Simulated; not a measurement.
# Timings for CuSiPH4: r²SCAN and PBE0

CuSiPH4 has 7 atoms, and is taken here as neutral and with spin multiplicity 3, which need not be its ground state. A run at the PBE0/def2-TZVPD level (170 basis functions) needed 56 s, on 1 thread of an AMD EPYC (Zen 3). Every run below took under a minute.

Neighbour distances include: Cu–P 2.27 Å, Cu–Si 2.16 Å, Si–P 2.20 Å, Cu–H 1.51 Å. Single point, computed with an electronic-structure code. Settings: def2-TZVPD (170 functions); unrestricted. PBE0 took 56 s on 1 thread of an AMD EPYC (Zen 3). Result: energy −2273.18221 hartree.

Another geometry was used too. Neighbour distances include: Cu–P 2.32 Å, Cu–Si 2.32 Å, Si–P 2.21 Å, Cu–H 1.56 Å. Single point, computed with an electronic-structure code. Settings: def2-SVP (87 functions); unrestricted; no search from other starts. r²SCAN-D4 took 14 s on 1 thread of an AMD EPYC (Zen 3). Result: energy −2273.18966 hartree.

The PBE0/def2-TZVPD run was launched with `dft run input.yaml --threads 1 --pin off --max-ram 2610MiB --events-out events.jsonl --progress --plain --runs-dir runs`.

Each time is the wall time of a single run on a shared host, where other jobs can slow it. The program was a development build of December 2026, and later builds may differ in speed. Unless noted, its times include a search for a lower state from other starts. The results hold for the settings shown, and need not be converged.
